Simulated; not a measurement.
# AlSi2H6OF: results and run times by method

AlSi2H6OF has 11 atoms, and is taken here as neutral and with spin multiplicity 1. A run at the r²SCAN-D4/def2-SVP level (112 basis functions) needed 1.2 s, on 2 threads of an Intel Xeon 6975P-C (Granite Rapids). Every run below took under ten seconds.

Neighbour distances include: Al–Si 2.42 Å, Al–F 1.66 Å, Si–O 1.63 to 2.21 Å, Al–O 1.77 Å. Single points, run with an electronic-structure code. Hardware for each run: 2 threads of an Intel Xeon 6975P-C (Granite Rapids).

| Method | Basis | Energy (hartree) | HOMO–LUMO gap (eV) | Wall time | Notes |
| --- | --- | --- | --- | --- | --- |
| r²SCAN-D4 | def2-SVP (112 functions) | −999.64224 | 3.78 | 1.2 s | no search from other starts |
| HF | STO-3G (43 functions) | −985.64986 | – | 0.16 s |  |

No cost ratio is given, since the runs differ in settings.

The r²SCAN-D4/def2-SVP run was launched with `dft run input.yaml --threads 2 --pin off --max-ram 4350MiB --events-out events.jsonl --progress --plain --runs-dir runs`.

Times are wall-clock times, each measured once on a shared host, where other jobs can slow it. The program was a development build of December 2026, and later builds may differ in speed. Unless noted, its times include a search for a lower state from other starts. Results belong to these settings; their convergence is not shown here.
